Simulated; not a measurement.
# C6H7Cl at 3 levels of theory: results, times and hardware

C6H7Cl (SMILES CC1=CCC1=CCl) has 14 atoms, and is taken here as neutral and with spin multiplicity 1. A run at the CCSD(T)/def2-SVP level (137 basis functions) needed 25 s, on 4 threads of an Arm Neoverse V1. Every run below took under a minute.

Neighbour distances: C–Cl 1.75 Å, C–C 1.34 to 1.54 Å, C–H 1.09 to 1.10 Å. Single points, computed with an electronic-structure code. Each one ran with 4 threads of an Arm Neoverse V1.

| Method | Basis | Energy (hartree) | Correlation energy (hartree) | Wall time | Notes |
| --- | --- | --- | --- | --- | --- |
| MP2 | def2-TZVPP (326 functions) | −691.96154 | −1.15822 | 9.6 s | 11 frozen orbitals |
| CCSD(T) | def2-SVP (137 functions) | −691.42699 | −1.03480 | 25 s | 11 frozen orbitals |

No ratio is drawn from the two times, since the runs differ in settings.

Another geometry was used too. Neighbour distances: C–Cl 1.73 Å, C–C 1.32 to 1.53 Å, C–H 1.07 to 1.09 Å. Single point, computed with an electronic-structure code. Settings: def2-SVP (137 functions); no search from other starts. r²SCAN-D4 took 1.8 s on 4 threads of an Arm Neoverse V1. Result: energy −692.49498 hartree.

The CCSD(T)/def2-SVP run was launched with `dft run input.yaml --threads 4 --pin off --max-ram 7830MiB --events-out events.jsonl --progress --plain --runs-dir runs`.

Each time is the wall time of a single run on a shared host, where other jobs can slow it. The times of the program are those of a development build of December 2026. Unless noted, its times include a search for a lower state from other starts. Results belong to these settings; their convergence is not shown here.
